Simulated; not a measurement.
Ge2Si: results and run times by method

Ge2Si has 3 atoms, and is taken here with a charge of +1 and with spin multiplicity 4, which need not be its ground state. A run at the CCSDT(Q)/cc-pVTZ level (120 basis functions) took 28 s, on one NVIDIA H100 GPU and 2 threads of an AMD EPYC 7R13 (Zen 3). Every run below took under a minute.

Neighbour distances: Ge–Ge 2.45 Å, Ge–Si 2.35 Å. Single points, run with an electronic-structure code.

Method          Basis                    Energy (hartree)  Correlation energy (hartree)  Wall time  Hardware                                            Notes
PBE             cc-pVTZ (120 functions)  −4442.47476       –                             2.7 s      1 × NVIDIA H100 + 2 threads, AMD EPYC 7R13 (Zen 3)  unrestricted
r²SCAN          cc-pVTZ (120 functions)  −4443.19288       –                             4.2 s      1 × NVIDIA H100 + 2 threads, AMD EPYC 7R13 (Zen 3)  unrestricted
HF              cc-pVTZ (120 functions)  −4439.44178       –                             26 s       1 thread, AMD EPYC 7R13 (Zen 3)                     unrestricted
B3LYP           cc-pVTZ (120 functions)  −4443.34451       –                             6.5 s      1 × NVIDIA H100 + 2 threads, AMD EPYC 7R13 (Zen 3)  unrestricted
PBE0            cc-pVTZ (120 functions)  −4442.59675       –                             2.4 s      1 × NVIDIA H100 + 2 threads, AMD EPYC 7R13 (Zen 3)  unrestricted
ωB97M-V         cc-pVTZ (120 functions)  −4442.99119       –                             9.5 s      1 × NVIDIA H100 + 2 threads, AMD EPYC 7R13 (Zen 3)  unrestricted
B2PLYP          cc-pVTZ (120 functions)  −4442.29806       –                             4.0 s      1 × NVIDIA H100 + 2 threads, AMD EPYC 7R13 (Zen 3)  33 frozen orbitals; unrestricted
RPA@PBE         cc-pVTZ (120 functions)  −4439.84034       −0.44687                      6.5 s      1 × NVIDIA H100 + 2 threads, AMD EPYC 7R13 (Zen 3)  33 frozen orbitals; unrestricted
SC-NEVPT2(3,5)  cc-pVDZ (72 functions)   −4439.49525       –                             8.0 s      1 thread, Arm Neoverse V2                           frozen core; restricted open-shell; no search from other starts
CCSD(T)         cc-pVTZ (120 functions)  −4439.72513       −0.28336                      12 s       1 × NVIDIA H100 + 2 threads, AMD EPYC 7R13 (Zen 3)  33 frozen orbitals; unrestricted
CCSDT           STO-3G (45 functions)    −4388.98084       −0.15490                      55 s       1 thread, Arm Neoverse V2                           23 frozen orbitals; restricted open-shell; density fitting; also forces
CCSDT(Q)        cc-pVTZ (120 functions)  −4439.72883       −0.28705                      28 s       1 × NVIDIA H100 + 2 threads, AMD EPYC 7R13 (Zen 3)  33 frozen orbitals; unrestricted

No ratio to PBE/cc-pVTZ is drawn for the higher levels, because of different hardware or settings or searches for a lower state. CCSDT(Q)/cc-pVTZ lies 3.70 millihartree below CCSD(T)/cc-pVTZ.

The CCSDT(Q)/cc-pVTZ run was launched with:
    dft run in.yaml --threads 2 --pin off --events-out ev --progress --plain --max-ram 24576MiB --backend cuda --devices 0, --max-vram 18GiB

Each time is the wall time of a single run on a host shared with other jobs, which makes it rough. Other jobs may have used the GPU too. The program was a development build of December 2026, and later builds may differ in speed. Unless noted, its times include a search for a lower state from other starts. Results belong to these settings; their convergence is not shown here.
